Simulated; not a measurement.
# How long does B3LYP take for WH8O5?

WH8O5 has 14 atoms, and is taken here as neutral and with spin multiplicity 1. A geometry optimisation at the B3LYP-D4/def2-SVP level (142 basis functions) needed 89 s, on 4 threads of an Arm Neoverse V1. Every run below took under five minutes.

Neighbour distances at the start: W–O 1.89 to 1.98 Å, W–H 1.71 to 1.72 Å, O–H 0.97 to 0.99 Å. No bond of normal length joins WH6O4 and H2O, which come within 1.87 Å. Geometry optimisation, run with an electronic-structure code. Settings: def2-SVP (142 functions); core potential. B3LYP-D4 took 89 s on 4 threads of an Arm Neoverse V1. Result: energy −447.87753 hartree, dipole 3.55 D.

Neighbour distances at the start: W–O 1.88 to 1.95 Å, W–H 1.70 Å, O–H 0.94 to 0.97 Å. No bond of normal length joins WH6O4 and H2O, which come within 1.87 Å. Geometry optimisation, computed with an electronic-structure code. Settings: def2-SVP (142 functions); core potential. HF took 41 s on 4 threads of an Arm Neoverse V2. Result: energy −445.11493 hartree, dipole 5.19 D.

The B3LYP-D4 run was launched with `dft run input.yaml --threads 4 --pin off --max-ram 5120MiB --backend cpu --events-out ev --progress --plain --runs-dir out`.

Times are wall-clock times, each measured once on a shared host, where other jobs can slow it. The times of the program are those of a development build of December 2026. Unless noted, its times include a search for a lower state from other starts. The results hold for the settings shown, and need not be converged.
